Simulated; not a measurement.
# CrB2: results and run times by method

The system is a crystal of composition CrB2. A run at the r²SCAN level (12 atoms, 12×12×4 k mesh) needed 33 s, on 1 thread of an AMD EPYC 7R43 (Zen 3).

Cell: 12 atoms, space group P6_3/mmc, edges of 2.910, 2.910 and 12.825 Å, angles of 90°, 90° and 120°, 7.84 Å³ per atom. Single points with forces and stress, run with an electronic-structure code. Settings: no spin polarisation. Each run used 1 thread of an AMD EPYC 7R43 (Zen 3).
- PBE (plane waves to 420 eV with PAW; 12×12×2 mesh): 12 s; no gap, pressure 0.2 GPa, largest force 0.014 eV/Å
- r²SCAN (plane waves to 500 eV with PAW; 12×12×4 mesh): 33 s; no gap, pressure −3.8 GPa, largest force 0.141 eV/Å

No ratio is drawn from the two times, since the runs differ in settings.

The r²SCAN run was launched with `dft run input.yaml --threads 1 --pin off --max-ram 2560MiB --backend cpu --events-out ev --progress --plain --runs-dir out`.

Times are wall-clock times, each measured once on a host shared with other jobs, which makes it rough. The program was a development build of December 2026, and later builds may differ in speed. Results belong to these settings; their convergence is not shown here.
